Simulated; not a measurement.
# What PBE and r²SCAN cost for Sc3Al

The system is a crystal of composition Sc3Al. A relaxation of cell and atoms at the r²SCAN level (8 atoms, 8×8×8 k mesh) finished in 2.5 min, on 1 thread of an Arm Neoverse V2. Every run below took under five minutes.

Starting cell: 8 atoms, space group Pm-3n, edges of 5.632 Å, angles of 90°, 22.33 Å³ per atom. Relaxations of cell and atoms, run with an electronic-structure code. Settings: an 8×8×8 k mesh; no spin polarisation.

| Method | Basis | Relaxed volume (Å³/atom) | Gap (eV) | Wall time | Hardware |
| --- | --- | --- | --- | --- | --- |
| PBE | PAW, 420 eV | 21.93 | none | 2.6 min | 1 thread, AMD EPYC (Zen 3) |
| r²SCAN | PAW, 500 eV | 21.90 | none | 2.5 min | 1 thread, Arm Neoverse V2 |

No cost ratio is given, since the runs differ in hardware and settings.

The r²SCAN run was launched with `dft run input.yaml --threads 1 --pin off --max-ram 3072MiB --backend cpu --events-out ev --progress --plain --runs-dir out`.

Times are wall-clock times, each measured once on a host shared with other jobs, which makes it rough. The times of the program are those of a development build of December 2026. Results belong to these settings; their convergence is not shown here.
